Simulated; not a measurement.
# Ca3Mg5S8: results and run times by method

The system is a periodic cell of composition Ca3Mg5S8. A run at the HSE06 level (64 atoms, 1×1×1 k mesh) finished in 15 s, on one NVIDIA GB200 GPU and 8 threads of an Arm Neoverse V2. Every run below took under a minute.

Cell: 64 atoms, space group P1, edges of 10.732 Å, angles of 90°, 19.31 Å³ per atom. Single points with forces, populations and analysis of states, run with an electronic-structure code. Settings: a 1×1×1 k mesh; no spin polarisation. Hardware for each run: one NVIDIA GB200 GPU and 8 threads of an Arm Neoverse V2.

| Method | Basis | Gap (eV) | Largest force (eV/Å) | Wall time |
| --- | --- | --- | --- | --- |
| r²SCAN | PAW, 500 eV | 3.28 | 0.082 | 3.6 s |
| HSE06 | PAW, 420 eV | 3.90 | 0.113 | 15 s |

No ratio is drawn from the two times, since the runs differ in settings.

The HSE06 run was launched with `dft run in.yaml --threads 8 --pin off --max-ram 118750MiB --runs-dir r --events-out ev --progress --plain --backend cuda --devices 0, --max-vram 170GiB`.

Times are wall-clock times, each measured once on a shared host, where other jobs can slow it. Other jobs may have used the GPU too. The times of the program are those of a development build of December 2026. Gaps are read on the k mesh, which can miss the band edges. The results hold for the settings shown, and need not be converged.
